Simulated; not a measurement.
# The cost of calculations on GaBGeHF

GaBGeHF (SMILES [BH]=[Ge-][Ga+][F]) has 5 atoms, and is taken here as neutral and with spin multiplicity 1. A run at the r²SCAN-D4/def2-SVP level (97 basis functions) finished in 2.0 s, on 2 threads of an Intel Xeon Platinum 8259CL (Cascade Lake). Every run below took under ten seconds.

Neighbour distances: Ga–Ge 2.83 Å, Ga–F 1.90 Å, B–Ge 1.89 Å, B–H 1.16 Å. Single points, run with an electronic-structure code. Each run used 2 threads of an Intel Xeon Platinum 8259CL (Cascade Lake).

| Method | Basis | Energy (hartree) | HOMO–LUMO gap (eV) | Wall time | Notes |
| --- | --- | --- | --- | --- | --- |
| r²SCAN-D4 | def2-SVP (97 functions) | −4126.40957 | 0.86 | 2.0 s | no search from other starts |
| HF | STO-3G (47 functions) | −4075.40525 | – | 2.3 s |  |

No ratio is drawn from the two times, since the runs differ in settings.

The r²SCAN-D4/def2-SVP run was launched with `dft run input.yaml --threads 2 --pin off --max-ram 4350MiB --events-out events.jsonl --progress --plain --runs-dir runs`.

Times are wall-clock times, each measured once on a host shared with other jobs, which makes it rough. The program was a development build of December 2026, and later builds may differ in speed. Unless noted, its times include a search for a lower state from other starts. The results hold for the settings shown, and need not be converged.
